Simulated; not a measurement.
# What PBEsol and HSE06 cost for MgB48N48

The system is a supercell of composition MgB48N48 with a charge of +1 per cell. A run at the HSE06 level (97 atoms, 1×1×1 shifted k mesh) needed 20 s, on one NVIDIA GB200 GPU and 8 threads of an Arm Neoverse V2. Every run below took under a minute.

Cell: 97 atoms, edges of 7.623, 8.802 and 8.407 Å, angles of 90°, 5.82 Å³ per atom. Single point with forces, populations and analysis of states, computed with an electronic-structure code. Settings: plane waves to 420 eV with PAW; a 1×1×1 shifted k mesh; spin-polarised; symmetry off. HSE06 took 20 s on one NVIDIA GB200 GPU and 8 threads of an Arm Neoverse V2. Result: gap 2.63 eV, largest force 0.309 eV/Å, net moment 1.00 μB.

Starting cell: 97 atoms, edges of 7.623, 8.802 and 8.407 Å, angles of 90°, 5.82 Å³ per atom. Its atoms' positions may differ from those above. Relaxation of the atoms, run with an electronic-structure code. Further output: populations. Settings: plane waves to 420 eV with PAW; a 1×1×1 shifted k mesh; spin-polarised; symmetry off. PBEsol took 16 s on one NVIDIA GB200 GPU and 8 threads of an Arm Neoverse V2. Result: gap 1.16 eV, net moment 1.00 μB.

The HSE06 run was launched with `dft run in.yaml --threads 8 --pin off --max-ram 118750MiB --runs-dir r --events-out ev --progress --plain --backend cuda --devices 0, --max-vram 170GiB`.

Times are wall-clock times, each measured once on a shared host, where other jobs can slow it. Other jobs may have used the GPU too. The program was a development build of December 2026, and later builds may differ in speed. With spin, its times can include a search for a lower state. Gaps lie between the cell's highest filled and lowest empty level on the k mesh. The 1×1×1 mesh is coarse, and a denser one would cost more. Some runs may not have reached the lowest state. The results hold for the settings shown, and need not be converged.
